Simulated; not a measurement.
# How long does r²SCAN take for B2O3?

The system is a crystal of composition B2O3. A run at the r²SCAN level (10 atoms, 8×8×8 k mesh) took 5.4 min, on 1 thread of an Arm Neoverse V1. Every run below took under ten minutes.

Cell: 10 atoms, space group I4_1/amd, edges of 8.777 Å, angles of 148.7°, 148.7° and 44.8°, 18.14 Å³ per atom. Single points with forces, stress, bands on a path, DOS, Bader charges and populations, run with an electronic-structure code. Settings: an 8×8×8 k mesh; no spin polarisation. Hardware for each run: 1 thread of an Arm Neoverse V1.
- PBE (plane waves to 420 eV with PAW; also fields on a grid): 3.7 min; gap 4.75 eV, pressure 0.0 GPa, largest force 0.002 eV/Å
- r²SCAN (plane waves to 500 eV with PAW): 5.4 min; gap 5.42 eV, pressure −2.1 GPa, largest force 0.027 eV/Å

No cost ratio is given, since the runs differ in settings.

The r²SCAN run was launched with `dft run input.yaml --threads 1 --pin off --max-ram 2560MiB --backend cpu --events-out ev --progress --plain --runs-dir out`.

Times are wall-clock times, each measured once on a shared host, where other jobs can slow it. The times of the program are those of a development build of December 2026. Gaps are read on the k mesh, which can miss the band edges. Results belong to these settings; their convergence is not shown here.
